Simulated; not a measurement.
# Timings for Cd3: PBE, CCSD(T) and more

Cd3 has 3 atoms, and is taken here with a charge of −1 and with spin multiplicity 2. A run at the CCSD(T)/def2-TZVPD level (120 basis functions) needed 72 s, on 4 threads of an Arm Neoverse V1, building on an earlier run. Every run below took under five minutes.

Neighbour distances: Cd–Cd 2.95 to 2.96 Å. Single points, computed with an electronic-structure code. Settings: def2-TZVPD (120 functions); unrestricted; core potential; started from an earlier run. Each run used 4 threads of an Arm Neoverse V1.

| Method | Energy (hartree) | Correlation energy (hartree) | Wall time | Notes |
| --- | --- | --- | --- | --- |
| BLYP | −503.26157 | – | 2.2 s | no search from other starts |
| PBE | −503.38776 | – | 2.0 s | no search from other starts |
| r²SCAN | −503.53932 | – | 5.5 s | no search from other starts |
| HF | −500.61763 | – | 2.3 s | no search from other starts |
| LC-ωPBE | −503.37260 | – | 7.0 s | no search from other starts |
| PBE0 | −503.34396 | – | 10 s |  |
| r²SCAN0 | −503.42158 | – | 11 s | no search from other starts |
| RPA@PBE | −502.54590 | −1.98162 | 4.0 s | no frozen orbitals; no search from other starts |
| CCSD(T) | −502.11080 | −1.49317 | 72 s | no frozen orbitals; no search from other starts |

No ratio to PBE is drawn for the higher levels, because of different settings or a start from an earlier run. The highest filled level lies above zero in at least one run, where the extra charge is then held only by the finite basis.

The CCSD(T) run was launched with `dft run in.yaml --threads 4 --pin off --events-out ev --progress --plain --max-ram 3916MiB`.

Each time is the wall time of a single run on a host shared with other jobs, which makes it rough. The times of the program are those of a development build of December 2026. Unless noted, its times include a search for a lower state from other starts. The results hold for the settings shown, and need not be converged.
